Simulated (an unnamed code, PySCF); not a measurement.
# Timings for C6H13N: PBE, CCSD(T) and more

C6H13N (SMILES CN1CCCCC1) has 20 atoms, and is taken here as neutral and with spin multiplicity 1. A run at the CCSD(T)/def2-SVP level (163 basis functions) finished in the unnamed code, on 4 threads of an Arm Neoverse V1.

Neighbour distances: C–N 1.44 to 1.45 Å, C–C 1.53 Å, C–H 1.10 to 1.11 Å. Single points, computed with PySCF 2.14.0 (with in-house routines). Settings: def2-TZVP (295 functions); density fitting. Each one ran with 1 thread of an Arm Neoverse V1.

| Method | Energy (hartree) | HOMO–LUMO gap (eV) | Dipole (D) | Wall time |
| --- | --- | --- | --- | --- |
| PBE | −290.90795 | 4.72 | 0.67 | 62 s |
| TPSS | −291.35900 | 5.06 | 0.68 | 76 s |
| r²SCAN | −291.12983 | 5.62 | 0.69 | 77 s |
| B3LYP | −291.31814 | 6.32 | 0.72 | 28 s |
| HSE06 | −290.98108 | 6.07 | 0.73 | 68 s |
| PBE0 | −290.95730 | 6.84 | 0.72 | 27 s |

On like hardware and at like settings, r²SCAN took about 1.2 times as long as PBE, and HSE06 about 1.1 times. No ratio to PBE is drawn for PBE0, because of possibly different loads on the hosts.

Another geometry was used too. Neighbour distances: C–N 1.45 to 1.46 Å, C–C 1.53 to 1.54 Å, C–H 1.10 to 1.11 Å. Single points, run with the unnamed code. Hardware for each run: 4 threads of an Arm Neoverse V1.

| Method | Basis | Energy (hartree) | Correlation energy (hartree) | Notes |
| --- | --- | --- | --- | --- |
| MP2 | def2-TZVPP (399 functions) | −290.56876 | −1.25187 | 7 frozen orbitals |
| CCSD(T) | def2-SVP (163 functions) | −290.14700 | −1.14198 | 7 frozen orbitals |

The CCSD(T)/def2-SVP run was launched with `dft run input.yaml --threads 4 --pin off --max-ram 7830MiB --events-out events.jsonl --progress --plain --runs-dir runs`.

Times are wall-clock times, each measured once on a shared host, where other jobs can slow it. Results belong to these settings; their convergence is not shown here.
